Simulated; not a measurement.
# Timings for BSnSiH4Br: LDA, CCSD(T) and more

BSnSiH4Br (SMILES Br[B]1[SiH2][SnH2]1) has 8 atoms, and is taken here as neutral and with spin multiplicity 1. A run at the CCSD(T)/def2-TZVPP level (227 basis functions) took 42 s, on 4 threads of an Intel Xeon 6975P-C (Granite Rapids). Every run below took under a minute.

Neighbour distances include: Sn–Si 2.81 Å, B–Sn 2.16 Å, B–Br 1.91 Å, B–Si 1.89 Å. Single points, computed with an electronic-structure code. Settings: core potential. Each run used 4 threads of an Intel Xeon 6975P-C (Granite Rapids).

| Method | Basis | Energy (hartree) | Correlation energy (hartree) | HOMO–LUMO gap (eV) | Dipole (D) | Wall time | Notes |
| --- | --- | --- | --- | --- | --- | --- | --- |
| LDA | def2-TZVPP (227 functions) | −3099.82362 | – | 2.75 | – | 0.75 s |  |
| revPBE-D4 | def2-TZVPP (227 functions) | −3104.96092 | – | 2.81 | – | 1.1 s |  |
| B97M-V | def2-TZVPP (227 functions) | −3104.66059 | – | 3.09 | – | 3.9 s |  |
| r²SCAN-D4 | def2-TZVPP (227 functions) | −3105.20326 | – | 3.09 | 1.42 | 2.3 s | also forces |
| HSE06-D4 | def2-TZVPP (227 functions) | −3104.72948 | – | 3.56 | – | 2.1 s |  |
| PBE0-D4 | def2-TZVPP (227 functions) | −3104.73536 | – | 4.30 | – | 1.8 s |  |
| ωB97X-V | def2-TZVPP (227 functions) | −3104.86479 | – | 8.05 | – | 4.3 s |  |
| B2PLYP | def2-TZVPP (227 functions) | −3104.43182 | – | – | – | 3.3 s | 19 frozen orbitals |
| MP2 | def2-QZVPP (418 functions) | −3103.11109 | −1.38164 | – | – | 12 s | 19 frozen orbitals |
| RPA@PBE | def2-TZVPP (227 functions) | −3102.91390 | −1.30769 | – | – | 3.0 s | 19 frozen orbitals |
| CCSD(T) | def2-TZVPP (227 functions) | −3102.56596 | −0.89675 | – | – | 42 s | 19 frozen orbitals |

With matching settings and hardware, B2PLYP/def2-TZVPP took about 2.9 times as long as revPBE-D4/def2-TZVPP, RPA@PBE/def2-TZVPP about 2.6 times and CCSD(T)/def2-TZVPP about 37 times. No ratio to revPBE-D4/def2-TZVPP is drawn for r²SCAN-D4/def2-TZVPP or MP2/def2-QZVPP, since the runs differ in settings.

The CCSD(T)/def2-TZVPP run was launched with `dft run in.yaml --threads 4 --pin off --events-out ev --progress --plain --max-ram 10444MiB`.

Each time is the wall time of a single run on a shared host, where other jobs can slow it. The times of the program are those of a development build of December 2026. Unless noted, its times include a search for a lower state from other starts. The results hold for the settings shown, and need not be converged.
